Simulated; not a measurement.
# The cost of calculations on GaSiH2

GaSiH2 has 4 atoms, and is taken here as neutral and with spin multiplicity 2. A run at the CCSDTQ/cc-pVDZ level (55 basis functions) took 23 s, on one NVIDIA H100 GPU and 2 threads of an AMD EPYC 7R13 (Zen 3).

Neighbour distances: Ga–Si 2.53 Å, Si–H 1.50 Å. Single points, run with an electronic-structure code.

| Method | Basis | Energy (hartree) | Correlation energy (hartree) | Wall time | Hardware | Notes |
| --- | --- | --- | --- | --- | --- | --- |
| PBE | cc-pVDZ (55 functions) | −2215.01228 | – | 3.6 s | 1 thread, AMD EPYC 7R13 (Zen 3) | unrestricted |
| r²SCAN | cc-pVDZ (55 functions) | −2215.40973 | – | 3.6 s | 1 thread, AMD EPYC 7R13 (Zen 3) | unrestricted |
| HF | cc-pVDZ (55 functions) | −2213.26463 | – | 3.0 s | 1 thread, AMD EPYC 7R13 (Zen 3) | unrestricted |
| B3LYP | cc-pVDZ (55 functions) | −2215.53057 | – | 1.9 s | 1 thread, AMD EPYC 7R13 (Zen 3) | unrestricted |
| PBE0 | cc-pVDZ (55 functions) | −2215.07855 | – | 2.1 s | 1 thread, AMD EPYC 7R13 (Zen 3) | unrestricted |
| ωB97M-V | cc-pVDZ (55 functions) | −2215.32061 | – | 8.5 s | 1 thread, AMD EPYC 7R13 (Zen 3) | unrestricted |
| B2PLYP | cc-pVDZ (55 functions) | −2214.90718 | – | 2.8 s | 1 thread, AMD EPYC 7R13 (Zen 3) | 19 frozen orbitals; unrestricted |
| RPA@PBE | cc-pVDZ (55 functions) | −2213.52009 | −0.28495 | 5.5 s | 1 thread, AMD EPYC 7R13 (Zen 3) | 19 frozen orbitals; unrestricted |
| CCSD(T) | cc-pVDZ (55 functions) | −2213.43593 | −0.17130 | 9.0 s | 1 thread, AMD EPYC 7R13 (Zen 3) | 19 frozen orbitals; unrestricted |
| CCSD(T) | cc-pVTZ (105 functions) | −2213.54775 | −0.20024 | 11 s | 1 × NVIDIA H100 + 2 threads, AMD EPYC 7R13 (Zen 3) | 19 frozen orbitals; unrestricted; also forces |
| CCSDT(Q) | cc-pVDZ (55 functions) | −2213.43741 | −0.17278 | 19 s | 1 thread, AMD EPYC 7R13 (Zen 3) | 19 frozen orbitals; unrestricted |
| CCSDTQ | cc-pVDZ (55 functions) | −2213.43744 | −0.17631 | 23 s | 1 × NVIDIA H100 + 2 threads, AMD EPYC 7R13 (Zen 3) | 19 frozen orbitals; restricted open-shell |

No ratio to PBE/cc-pVDZ is drawn for the higher levels, because of different hardware or settings or searches for a lower state. CCSDT(Q)/cc-pVDZ lies 1.48 millihartree below CCSD(T)/cc-pVDZ.

The CCSDTQ/cc-pVDZ run was launched with `dft run in.yaml --threads 2 --pin off --events-out ev --progress --plain --max-ram 15360MiB --backend cuda --devices 0, --max-vram 18GiB`.

Times are wall-clock times, each measured once on a host shared with other jobs, which makes it rough. Other jobs may have used the GPU too. The program was a development build of December 2026, and later builds may differ in speed. Unless noted, its times include a search for a lower state from other starts. The results hold for the settings shown, and need not be converged.
